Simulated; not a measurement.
# How long does CCSDT(Q) take for GeSO?

GeSO has 3 atoms, and is taken here with a charge of +1 and with spin multiplicity 2. A run at the CCSDT(Q)/cc-pVDZ level (59 basis functions) needed 48 s, on 1 thread of an Intel Xeon 6975P-C (Granite Rapids). Every run below took under a minute.

Neighbour distances: Ge–S 2.17 Å, Ge–O 1.81 Å, S–O 1.77 Å. Single points, computed with an electronic-structure code. Settings: unrestricted. Hardware for each run: 1 thread of an Intel Xeon 6975P-C (Granite Rapids).

| Method | Basis | Energy (hartree) | Correlation energy (hartree) | Wall time | Notes |
| --- | --- | --- | --- | --- | --- |
| PBE | cc-pVDZ (59 functions) | −2549.50674 | – | 2.8 s |  |
| revPBE | cc-pVDZ (59 functions) | −2549.81150 | – | 2.6 s |  |
| r²SCAN | cc-pVDZ (59 functions) | −2549.97698 | – | 5.5 s |  |
| HF | cc-pVDZ (59 functions) | −2547.40149 | – | 4.7 s |  |
| B3LYP | cc-pVDZ (59 functions) | −2550.11295 | – | 3.4 s |  |
| HSE06 | cc-pVDZ (59 functions) | −2549.56216 | – | 3.7 s |  |
| ωB97M-V | cc-pVDZ (59 functions) | −2549.90389 | – | 15 s |  |
| B2PLYP | cc-pVDZ (59 functions) | −2549.44492 | – | 7.0 s | 20 frozen orbitals |
| MP2 | STO-3G (32 functions) | −2518.66853 | −0.11917 | 1.4 s | 15 frozen orbitals; also forces |
| RPA@PBE | cc-pVDZ (59 functions) | −2547.95570 | −0.59899 | 4.0 s | 20 frozen orbitals |
| CCSD(T) | cc-pVDZ (59 functions) | −2547.81259 | −0.41109 | 12 s | 20 frozen orbitals |
| CCSDT(Q) | cc-pVDZ (59 functions) | −2547.81609 | −0.41459 | 48 s | 20 frozen orbitals |

No ratio to PBE/cc-pVDZ is drawn for the higher levels, because of different settings or searches for a lower state. CCSDT(Q)/cc-pVDZ lies 3.50 millihartree below CCSD(T)/cc-pVDZ.

The CCSDT(Q)/cc-pVDZ run was launched with `dft run in.yaml --threads 1 --pin off --events-out ev --progress --plain --max-ram 2393MiB`.

Each time is the wall time of a single run on a host shared with other jobs, which makes it rough. The times of the program are those of a development build of December 2026. Unless noted, its times include a search for a lower state from other starts. The results hold for the settings shown, and need not be converged.
